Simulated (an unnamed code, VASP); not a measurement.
K3ScF6: PBEsol and r²SCAN

The system is a periodic cell of composition K3ScF6. A relaxation of cell and atoms at the r²SCAN+rVV10 level (10 atoms, 6×4×4 k mesh) took 2.1 min in the unnamed code, on 4 threads of an Arm Neoverse V2.

Starting cell: 10 atoms, space group P1, edges of 4.065, 6.833 and 7.174 Å, angles of 60.9°, 73.6° and 97.9°, 15.77 Å³ per atom. Relaxation of cell and atoms, run with the unnamed code. Settings: plane waves to 500 eV with PAW; a 6×4×4 k mesh; no spin polarisation. r²SCAN+rVV10 took 2.1 min on 4 threads of an Arm Neoverse V2. Result: relaxed volume 15.48 Å³/atom, gap 6.68 eV.

The cell is the same as at the start above. Single point with forces and stress, computed with VASP 6.6.1. Settings: plane waves to 600 eV with PAW (F, K_sv, Sc_sv); a 6×4×4 k mesh; no spin polarisation; PBEsol. Result: gap 5.99 eV, pressure 0.2 GPa, largest force 0.052 eV/Å.

The r²SCAN+rVV10 run was launched with:
    dft run input.yaml --threads 4 --pin off --max-ram 4608MiB --backend cpu --events-out ev --progress --plain --runs-dir out

Times are wall-clock times, each measured once on a host shared with other jobs, which makes it rough. The unnamed code was a development build of December 2026, and later builds may differ in speed. Gaps are read on the k mesh, which can miss the band edges. The results hold for the settings shown, and need not be converged.
